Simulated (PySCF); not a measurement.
# How long does PBE0 take for C3H10P2?

C3H10P2 (SMILES CCP(C)P) has 15 atoms, and is taken here as neutral and with spin multiplicity 1. A TDDFT calculation at the PBE0/def2-SVPD level (188 basis functions) finished in 25 s in PySCF, on 1 thread of an Arm Neoverse V1.

Neighbour distances include: P–P 2.18 Å, C–P 1.86 to 1.87 Å, C–C 1.52 Å, P–H 1.39 Å. TDDFT calculations with polarisability, computed with PySCF 2.14.0 (with in-house routines). Settings: density fitting. Each run used 1 thread of an Arm Neoverse V1.

| Method | Basis | Lowest singlet excitation (eV) | HOMO–LUMO gap (eV) | Wall time | Notes |
| --- | --- | --- | --- | --- | --- |
| OPBE | Sadlej pVTZ (226 functions) | 4.81 | 4.58 | 20 s | 6 singlets; Tamm–Dancoff; continuum solvent, water |
| PBE0 | def2-SVPD (188 functions) | 5.36 | 6.37 | 25 s | 6 singlets and 2 triplets; also fields on a grid |
| mPW1PW91 | 6-31G* (98 functions) | 5.76 | 6.57 | 6.4 s | 3 singlets and 5 triplets; Tamm–Dancoff |

No ratio to OPBE is drawn for PBE0/def2-SVPD or mPW1PW91/6-31G*, since the runs differ in settings.

Each time is the wall time of a single run on a host shared with other jobs, which makes it rough. The results hold for the settings shown, and need not be converged.
